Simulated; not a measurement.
# How long does CCSD(T) take for Sn3S3?

Sn3S3 has 6 atoms, and is taken here as neutral and with spin multiplicity 3, which need not be its ground state. A run at the CCSD(T)/def2-SVP level (132 basis functions) finished in 48 s, on 4 threads of an Arm Neoverse V1, building on an earlier run.

Neighbour distances: Sn–Sn 3.09 Å, Sn–S 2.51 to 2.70 Å. Single points, run with an electronic-structure code. Settings: unrestricted; no search from other starts; core potential; started from an earlier run. Each run used 4 threads of an Arm Neoverse V1.

| Method | Basis | Energy (hartree) | Correlation energy (hartree) | Wall time | Notes |
| --- | --- | --- | --- | --- | --- |
| PBE-D4 | def2-TZVP (261 functions) | −1837.25086 | – | 9.0 s |  |
| r²SCAN-D4 | def2-TZVP (261 functions) | −1837.90329 | – | 23 s |  |
| HF | def2-TZVP (261 functions) | −1832.86930 | – | 1.7 min |  |
| LC-ωPBE | def2-TZVP (261 functions) | −1837.42210 | – | 23 s |  |
| PBE0-D4 | def2-TZVP (261 functions) | −1837.35089 | – | 21 s |  |
| MP2 | def2-TZVP (261 functions) | −1834.30380 | −1.43448 | 25 s | 27 frozen orbitals |
| CCSD(T) | def2-SVP (132 functions) | −1833.16832 | −0.73024 | 48 s | 27 frozen orbitals |

No ratio to PBE-D4/def2-TZVP is drawn for the higher levels, because of different settings or a start from an earlier run.

The CCSD(T)/def2-SVP run was launched with `dft run in.yaml --threads 4 --pin off --events-out ev --progress --plain --max-ram 4787MiB`.

Each time is the wall time of a single run on a host shared with other jobs, which makes it rough. The program was a development build of December 2026, and later builds may differ in speed. Results belong to these settings; their convergence is not shown here.
